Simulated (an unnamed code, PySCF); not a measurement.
# How long does CCSD(T) take for C4H6F3NS?

C4H6F3NS (SMILES NC(=S)CCC(F)(F)F) has 15 atoms, and is taken here as neutral and with spin multiplicity 1. A run at the CCSD(T)/def2-SVP level (160 basis functions) took 81 s in the unnamed code, on 4 threads of an Arm Neoverse V1.

Neighbour distances include: C–S 1.65 Å, C–F 1.33 to 1.34 Å, C–N 1.34 Å, C–C 1.50 to 1.52 Å. Single points, run with the unnamed code. Each run used 4 threads of an Arm Neoverse V1.
- MP2 (def2-TZVPP, 374 functions; 13 frozen orbitals): 15 s; energy −907.29105 hartree, correlation energy −1.77839 hartree
- CCSD(T) (def2-SVP, 160 functions; 13 frozen orbitals): 81 s; energy −906.24739 hartree, correlation energy −1.48158 hartree

No ratio is drawn from the two times, since the runs differ in settings.

Another geometry was used too. Neighbour distances include: C–S 1.64 Å, C–F 1.34 to 1.35 Å, C–N 1.34 Å, C–C 1.51 to 1.53 Å. TDDFT calculation with polarisability, computed with PySCF 2.14.0 (with in-house routines). Settings: def2-SVPD (244 functions); density fitting; PBE0 (6 singlets and 2 triplets). Result: lowest singlet excitation 3.41 eV, HOMO–LUMO gap 5.11 eV.

Another geometry was used too. Neighbour distances include: C–S 1.63 Å, C–F 1.33 to 1.35 Å, C–N 1.34 Å, C–C 1.51 to 1.53 Å. Single point, run with the unnamed code. Settings: def2-SVP (160 functions); no search from other starts. r²SCAN-D4 took 2.7 s on 4 threads of an Arm Neoverse V1. Result: energy −907.75745 hartree.

The CCSD(T)/def2-SVP run was launched with `dft run input.yaml --threads 4 --pin off --max-ram 7830MiB --events-out events.jsonl --progress --plain --runs-dir runs`.

Times are wall-clock times, each measured once on a shared host, where other jobs can slow it. The times of the unnamed code are those of a development build of December 2026. Unless noted, its times include a search for a lower state from other starts. Results belong to these settings; their convergence is not shown here.
